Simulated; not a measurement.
# Timings for C12H16S2V: PBE, RPA@PBE and more

C12H16S2V has 31 atoms, and is taken here as neutral and with spin multiplicity 2. A run at the RPA@PBE/def2-SVP level (315 basis functions) needed 5.5 s, on one NVIDIA H100 GPU and 2 threads of an AMD EPYC 7R13 (Zen 3), building on an earlier run.

Neighbour distances include: V–S 2.42 to 2.43 Å, V–C 2.28 to 2.38 Å, C–C 1.41 to 1.49 Å, S–H 1.35 to 1.36 Å. Single points, run with an electronic-structure code. Settings: unrestricted; no search from other starts; started from an earlier run. Hardware for each run: one NVIDIA H100 GPU and 2 threads of an AMD EPYC 7R13 (Zen 3).

| Method | Basis | Energy (hartree) | Correlation energy (hartree) | Wall time | Notes |
| --- | --- | --- | --- | --- | --- |
| PBE-D4 | def2-SVP (315 functions) | −2205.56299 | – | 3.7 s |  |
| r²SCAN-D4 | def2-TZVP (587 functions) | −2207.25157 | – | 7.5 s | density fitting |
| PBE0-D4 | def2-SVP (315 functions) | −2205.67964 | – | 4.7 s |  |
| PBE-QIDH | def2-TZVP (587 functions) | −2206.14658 | – | 8.0 s | 27 frozen orbitals; density fitting |
| MP2 | def2-SVP (315 functions) | −2203.20206 | −2.26094 | 8.0 s | 27 frozen orbitals |
| RPA@PBE | def2-SVP (315 functions) | −2204.42066 | −3.66973 | 5.5 s | 27 frozen orbitals |

No ratio to PBE-D4/def2-SVP is drawn for the higher levels, because of different settings or a start from an earlier run. ⟨S²⟩ of the unrestricted determinant reaches 1.62, against 0.75 for a pure spin state.

The RPA@PBE/def2-SVP run was launched with `dft run in.yaml --threads 2 --pin off --events-out ev --progress --plain --max-ram 22528MiB --backend cuda --devices 0, --max-vram 18GiB`.

Each time is the wall time of a single run on a host shared with other jobs, which makes it rough. Other jobs may have used the GPU too. The times of the program are those of a development build of December 2026. Results belong to these settings; their convergence is not shown here.
